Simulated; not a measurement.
Timings for CH3FOSi: PBE, CCSD(T) and more

CH3FOSi has 7 atoms, and is taken here with a charge of +1 and with spin multiplicity 2. A run at the CCSD(T)/def2-TZVPP level (177 basis functions) needed 10 min, on 2 threads of an Arm Neoverse V2.

Neighbour distances include: Si–F 1.58 Å, Si–O 1.63 Å, Si–C 1.79 Å, C–O 1.50 Å. Single points, computed with an electronic-structure code. Settings: unrestricted. Each run used 2 threads of an Arm Neoverse V2.

Method     Basis                       Energy (hartree)  Correlation energy (hartree)  Wall time  Notes
PBE-D4     def2-TZVPP (177 functions)  −503.86982        –                             4.8 s
r²SCAN-D4  def2-TZVPP (177 functions)  −504.11551        –                             9.5 s
B3LYP-D4   def2-TZVPP (177 functions)  −504.26280        –                             6.0 s
PBE0-D4    def2-TZVPP (177 functions)  −503.89274        –                             6.0 s
ωB97M-V    def2-TZVPP (177 functions)  −504.15133        –                             31 s
B2PLYP     def2-TZVPP (177 functions)  −503.98220        –                             8.5 s      8 frozen orbitals
MP2        def2-QZVPP (331 functions)  −503.45216        −0.78626                      39 s       8 frozen orbitals
CCSD(T)    def2-TZVPP (177 functions)  −503.42543        −0.77934                      10 min     8 frozen orbitals

No ratio to PBE-D4/def2-TZVPP is drawn for the higher levels, because of different settings or searches for a lower state.

The CCSD(T)/def2-TZVPP run was launched with:
    dft run in.yaml --threads 2 --pin off --events-out ev --progress --plain --max-ram 4352MiB

Times are wall-clock times, each measured once on a host shared with other jobs, which makes it rough. The program was a development build of December 2026, and later builds may differ in speed. Unless noted, its times include a search for a lower state from other starts. Results belong to these settings; their convergence is not shown here.
